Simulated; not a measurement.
# How long does HSE06 take for B16As16F?

The system is a supercell of composition B16As16F. A run at the HSE06 level (33 atoms, 1×1×1 shifted k mesh) took 20 s, on one NVIDIA H100 GPU and 2 threads of an AMD EPYC 7R13 (Zen 3). Every run below took under a minute.

Cell: 33 atoms, edges of 8.330 Å, angles of 109.5°, 13.48 Å³ per atom. Single points with forces, run with an electronic-structure code. Settings: spin-polarised; total moment held. Each run used one NVIDIA H100 GPU and 2 threads of an AMD EPYC 7R13 (Zen 3).

| Method | Basis | k mesh | Gap (eV) | Largest force (eV/Å) | Net moment (μB) | Wall time |
| --- | --- | --- | --- | --- | --- | --- |
| LDA | PAW (an earlier set), 420 eV | 1×1×1 shifted | 0.27 | 0.119 | 1.00 | 3.6 s |
| PBE | PAW (an earlier set), 420 eV | 2×2×2 shifted | 0.20 | 0.192 | 1.00 | 4.1 s |
| r²SCAN | PAW (an earlier set), 500 eV | 1×1×1 shifted | 0.72 | 0.209 | 1.00 | 3.7 s |
| HSE06 | PAW (an earlier set), 420 eV | 1×1×1 shifted | 1.22 | 0.296 | 1.00 | 20 s |

No ratio to PBE is drawn for r²SCAN or HSE06, since the runs differ in settings. The gap is 0.95 eV wider with HSE06 than with LDA. At one k point in this cell, the results of HSE06 may be off.

Each time is the wall time of a single run on a host shared with other jobs, which makes it rough. Other jobs may have used the GPU too. The program was a development build of December 2026, and later builds may differ in speed. With spin, its times can include a search for a lower state. Gaps lie between the cell's highest filled and lowest empty level on the k mesh. The 1×1×1 mesh is coarse, and a denser one would cost more. The results hold for the settings shown, and need not be converged.
